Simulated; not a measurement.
# Timings for C4H7BOSi: HF and r²SCAN

C4H7BOSi (SMILES OC1=CBC([SiH3])=C1) has 14 atoms, and is taken here as neutral and with spin multiplicity 1. A run at the r²SCAN-D4/def2-SVP level (137 basis functions) took 1.5 s, on 2 threads of an Intel Xeon 6975P-C (Granite Rapids). Every run below took under ten seconds.

Neighbour distances include: Si–C 1.87 Å, C–O 1.34 Å, C–C 1.34 to 1.49 Å, B–C 1.53 to 1.61 Å. Single points, computed with an electronic-structure code. Each one ran with 2 threads of an Intel Xeon 6975P-C (Granite Rapids).
- r²SCAN-D4 (def2-SVP, 137 functions; no search from other starts): 1.5 s; energy −545.69014 hartree, HOMO–LUMO gap 2.05 eV
- HF (STO-3G, 46 functions): 0.24 s; energy −537.45465 hartree

No ratio is drawn from the two times, since the runs differ in settings.

The r²SCAN-D4/def2-SVP run was launched with `dft run input.yaml --threads 2 --pin off --max-ram 5220MiB --events-out events.jsonl --progress --plain --runs-dir runs`.

Each time is the wall time of a single run on a shared host, where other jobs can slow it. The times of the program are those of a development build of December 2026. Unless noted, its times include a search for a lower state from other starts. Results belong to these settings; their convergence is not shown here.
